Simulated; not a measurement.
How long does HSE06 take for VAl34N36?

The system is a supercell of composition VAl34N36 with a charge of +1 per cell. A run at the HSE06 level (71 atoms, 1×1×1 shifted k mesh) needed 4.7 min, on 8 threads of an Arm Neoverse N1, building on an earlier run. Every run below took under five minutes.

Cell: 71 atoms, edges of 9.389, 9.389 and 10.035 Å, angles of 90°, 90° and 120°, 10.79 Å³ per atom. Single points with forces, computed with an electronic-structure code. Settings: no spin polarisation. Hardware for each run: 8 threads of an Arm Neoverse N1.

Method  Basis                         k mesh         Gap (eV)  Largest force (eV/Å)  Wall time  Notes
PBE     PAW (an earlier set), 420 eV  2×2×2 shifted  0.18      0.131                 42 s       started from an earlier run; also populations and analysis of states
r²SCAN  PAW (an earlier set), 500 eV  1×1×1 shifted  0.19      0.265                 25 s
HSE06   PAW (an earlier set), 420 eV  1×1×1 shifted  0.53      0.898                 4.7 min    started from an earlier run; also populations and analysis of states

No ratio to PBE is drawn for r²SCAN or HSE06, since the runs differ in settings. At one k point in this cell, the results of HSE06 may be off.

The HSE06 run was launched with:
    dft run input.yaml --threads 8 --pin off --max-ram 19783MiB --backend cpu --events-out ev --progress --plain --runs-dir out

Times are wall-clock times, each measured once on a host shared with other jobs, which makes it rough. The program was a development build of December 2026, and later builds may differ in speed. Gaps lie between the cell's highest filled and lowest empty level on the k mesh. The 1×1×1 mesh is coarse, and a denser one would cost more. Results belong to these settings; their convergence is not shown here.
